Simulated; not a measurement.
Ti2O3 at 3 levels of theory: results, times and hardware

Ti2O3 has 5 atoms, and is taken here with a charge of −1 and with spin multiplicity 2. A run at the PBE0-D4/def2-TZVPD level (216 basis functions) took 26 s, on 4 threads of an Intel Xeon Platinum 8259CL (Cascade Lake). Every run below took under a minute.

Neighbour distances: Ti–Ti 2.58 Å, Ti–O 1.62 to 1.95 Å. Single points, run with an electronic-structure code. Settings: def2-TZVPD (216 functions); unrestricted; no search from other starts. Each one ran with 4 threads of an Intel Xeon Platinum 8259CL (Cascade Lake).

Method     Energy (hartree)  Wall time  Notes
PBE-D4     −1924.29882       9.5 s      started from an earlier run
r²SCAN-D4  −1924.78386       29 s       started from an earlier run
PBE0-D4    −1924.28116       26 s

No ratio to PBE-D4 is drawn for r²SCAN-D4 or PBE0-D4, because of different settings or a start from an earlier run. The highest filled level lies above zero in at least one run, where the extra charge is then held only by the finite basis. ⟨S²⟩ of the unrestricted determinant reaches 1.42, against 0.75 for a pure spin state.

The PBE0-D4 run was launched with:
    dft run in.yaml --threads 4 --pin off --events-out ev --progress --plain --max-ram 4787MiB

Times are wall-clock times, each measured once on a host shared with other jobs, which makes it rough. The times of the program are those of a development build of December 2026. The results hold for the settings shown, and need not be converged.
